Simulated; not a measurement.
# What PBE and CCSD(T) cost for NaSiH3F

NaSiH3F (SMILES F[SiH3].[Na+]) has 6 atoms, and is taken here with a charge of +1 and with spin multiplicity 1. A run at the CCSD(T)/def2-TZVPPD level (174 basis functions) needed 22 s, on 2 threads of an Intel Xeon Platinum 8488C (Sapphire Rapids). Every run below took under a minute.

Neighbour distances: Si–F 1.67 Å, Si–H 1.47 Å. No bond of normal length joins Na and SiH3F, which come within 4.30 Å. Single points, run with an electronic-structure code. Settings: def2-TZVPPD (174 functions). Hardware for each run: 2 threads of an Intel Xeon Platinum 8488C (Sapphire Rapids).

| Method | Energy (hartree) | Correlation energy (hartree) | HOMO–LUMO gap (eV) | Wall time | Notes |
| --- | --- | --- | --- | --- | --- |
| PBE-D4 | −552.96118 | – | – | 1.6 s |  |
| r²SCAN-D4 | −553.23525 | – | – | 2.8 s |  |
| B3LYP-D4 | −553.37509 | – | – | 4.2 s |  |
| PBE0-D4 | −553.00989 | – | 6.16 | 3.7 s |  |
| ωB97M-V | −553.26367 | – | – | 6.5 s |  |
| CCSD(T) | −552.49366 | −0.58470 | – | 22 s | 7 frozen orbitals |

On like hardware and at like settings, r²SCAN-D4 took about 1.8 times as long as PBE-D4, ωB97M-V about 4.2 times and CCSD(T) about 14 times. No ratio to PBE-D4 is drawn for B3LYP-D4 or PBE0-D4, because of possibly different loads on the hosts.

The CCSD(T) run was launched with `dft run in.yaml --threads 2 --pin off --events-out ev --progress --plain --max-ram 5222MiB`.

Times are wall-clock times, each measured once on a shared host, where other jobs can slow it. The program was a development build of December 2026, and later builds may differ in speed. Unless noted, its times include a search for a lower state from other starts. Results belong to these settings; their convergence is not shown here.
